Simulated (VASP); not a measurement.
Timings for MgZn5N4: PBE and r²SCAN

The system is a crystal of composition MgZn5N4. A run at the r²SCAN level (20 atoms, 5×5×7 k mesh) needed 24 min in VASP, on one NVIDIA H100 GPU and 1 MPI rank on an AMD EPYC 7R13 (Zen 3).

Cell: 20 atoms, space group Pmmn, edges of 6.652, 7.372 and 4.965 Å, angles of 90°, 12.17 Å³ per atom. Single points with forces, stress and field gradients, run with VASP 6.6.1. Settings: plane waves to 520 eV with PAW (Mg, N, Zn); a 5×5×7 k mesh; no spin polarisation.

Method  Gap (eV)  Pressure (GPa)  Largest force (eV/Å)  Wall time  Hardware
PBE     0.01      0.1             0.015                 13 min     4 MPI ranks, AMD EPYC 7R13 (Zen 3)
r²SCAN  0.02      −4.6            0.090                 24 min     1 × NVIDIA H100 + 1 MPI rank, AMD EPYC 7R13 (Zen 3)

No cost ratio is given, since the runs differ in hardware and settings. The time of r²SCAN includes a first step with PBE, which took 9.0 min.

Each step of the r²SCAN run was launched with:
    mpirun -np 1 vasp_std > vasp.out

Each time is the wall time of a single run on a host shared with other jobs, which makes it rough. Other jobs may have used the GPU too. Gaps are read on the k mesh, which can miss the band edges. Results belong to these settings; their convergence is not shown here.
